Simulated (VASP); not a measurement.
# LiSn2P3O12 at 2 levels of theory: results, times and hardware

The system is a periodic cell of composition LiSn2P3O12. A run at the r²SCAN level (36 atoms, 3×3×3 k mesh) finished in 4.1 min in VASP, on one NVIDIA H100 GPU and 4 MPI ranks on an AMD EPYC 7R13 (Zen 3).

Cell: 36 atoms, space group R-3c, edges of 8.688 Å, angles of 59.8°, 12.81 Å³ per atom. Single points with forces, stress and field gradients, computed with VASP 6.6.1. Settings: a 3×3×3 k mesh; no spin polarisation.

| Method | Basis | Gap (eV) | Pressure (GPa) | Largest force (eV/Å) | Wall time | Hardware |
| --- | --- | --- | --- | --- | --- | --- |
| PBE | PAW (Li_sv, O, P, Sn_d), 650 eV | 3.68 | 6.9 | 0.573 | 2.8 min | 1 × NVIDIA H100 + 1 MPI rank, AMD EPYC 7R13 (Zen 3) |
| r²SCAN | PAW (Li_sv, O, P, Sn_d), 720 eV | 4.44 | 1.0 | 0.056 | 4.1 min | 1 × NVIDIA H100 + 4 MPI ranks, AMD EPYC 7R13 (Zen 3) |

No ratio is drawn from the two times, since the runs differ in hardware and settings. The time of r²SCAN includes a first step with PBE, which took 98 s. A busy host probably lengthened the runs of PBE and r²SCAN.

Each step of the r²SCAN run was launched with `mpirun -np 4 vasp_std > vasp.out`.

Times are wall-clock times, each measured once on a shared host, where other jobs can slow it. Other jobs may have used the GPU too. Gaps are read on the k mesh, which can miss the band edges. Results belong to these settings; their convergence is not shown here.
